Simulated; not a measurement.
# NbIn31O48 at 3 levels of theory: results, times and hardware

The system is a supercell of composition NbIn31O48 with a charge of +1 per cell. A run at the HSE06 level (80 atoms, 1×1×1 k mesh) finished in 43 s, on one NVIDIA H100 GPU and 4 threads of an AMD EPYC 7R13 (Zen 3), building on an earlier run.

Cell: 80 atoms, edges of 10.289 Å, angles of 90°, 13.61 Å³ per atom. Single points with forces, computed with an electronic-structure code. Settings: spin-polarised; total moment held. Each one ran with one NVIDIA H100 GPU and 4 threads of an AMD EPYC 7R13 (Zen 3).

| Method | Basis | k mesh | Gap (eV) | Largest force (eV/Å) | Net moment (μB) | Wall time | Notes |
| --- | --- | --- | --- | --- | --- | --- | --- |
| PBE | PAW (an earlier set), 420 eV | 2×2×2 shifted | 0.01 | 0.059 | 1.00 | 21 s | started from an earlier run; also populations, field gradients and analysis of states |
| r²SCAN | PAW (an earlier set), 500 eV | 1×1×1 | 0.04 | 0.076 | 1.00 | 8.5 s |  |
| HSE06 | PAW (an earlier set), 420 eV | 1×1×1 | 0.25 | 0.326 | 1.00 | 43 s | started from an earlier run; also populations, field gradients and analysis of states |

No ratio to PBE is drawn for r²SCAN or HSE06, since the runs differ in settings. At one k point in this cell, the results of HSE06 may be off.

Each time is the wall time of a single run on a shared host, where other jobs can slow it. Other jobs may have used the GPU too. The times of the program are those of a development build of December 2026. With spin, its times can include a search for a lower state. Gaps lie between the cell's highest filled and lowest empty level on the k mesh. The results hold for the settings shown, and need not be converged.
